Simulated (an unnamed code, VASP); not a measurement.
# InAl5Sb5As at 3 levels of theory: results, times and hardware

The system is an interface cell of composition InAl5Sb5As, run at the HSE06 level (12 atoms, 4×4×1 k mesh) in the unnamed code, on one NVIDIA H100 GPU and 2 threads of an AMD EPYC 7R13 (Zen 3).

Cell: 12 atoms, edges of 4.304, 4.304 and 21.397 Å, angles of 90°, 90° and 120°. Single points with forces, populations and analysis of states, computed with the unnamed code. Settings: a 4×4×1 k mesh; no spin polarisation. Each one ran with one NVIDIA H100 GPU and 2 threads of an AMD EPYC 7R13 (Zen 3).

| Method | Basis | Gap (eV) | Largest force (eV/Å) |
| --- | --- | --- | --- |
| r²SCAN | PAW, 500 eV | 0.36 | 0.041 |
| HSE06 | PAW, 420 eV | 0.59 | 0.065 |

The cell is the same as above. Single points with forces and stress, computed with VASP 6.6.1. Settings: no spin polarisation.

| Method | Basis | k mesh | Gap (eV) | Largest force (eV/Å) | Wall time | Hardware | Notes |
| --- | --- | --- | --- | --- | --- | --- | --- |
| PBEsol | PAW (Al, As, In_d, Sb), 400 eV | 6×6×2 | 0.06 | 0.044 | 97 s | 1 MPI rank, Intel Xeon |  |
| r²SCAN | PAW (Al, As, In_d, Sb), 440 eV | 4×4×1 | 0.36 | 0.045 | 3.5 min | 1 MPI rank, Intel Xeon | also fields on a grid |
| HSE06 | PAW (Al, As, In_d, Sb), 400 eV | 4×4×1 | 0.60 | 0.117 | 12 min | 1 MPI rank, AMD EPYC 7R13 (Zen 3) | PRECFOCK = Fast |

No ratio to PBEsol is drawn for r²SCAN or HSE06, since the runs differ in hardware or settings. The times of r²SCAN and HSE06 include a first step with PBE, which took 39 s and 41 s.

The HSE06 (unnamed code) run was launched with `dft run in.yaml --threads 2 --pin off --max-ram 30400MiB --runs-dir r --events-out ev --progress --plain --backend cuda --devices 0, --max-vram 18GiB`.

Times are wall-clock times, each measured once on a shared host, where other jobs can slow it. The unnamed code was a development build of December 2026. Gaps lie between the cell's highest filled and lowest empty level on the k mesh. Results belong to these settings; their convergence is not shown here.
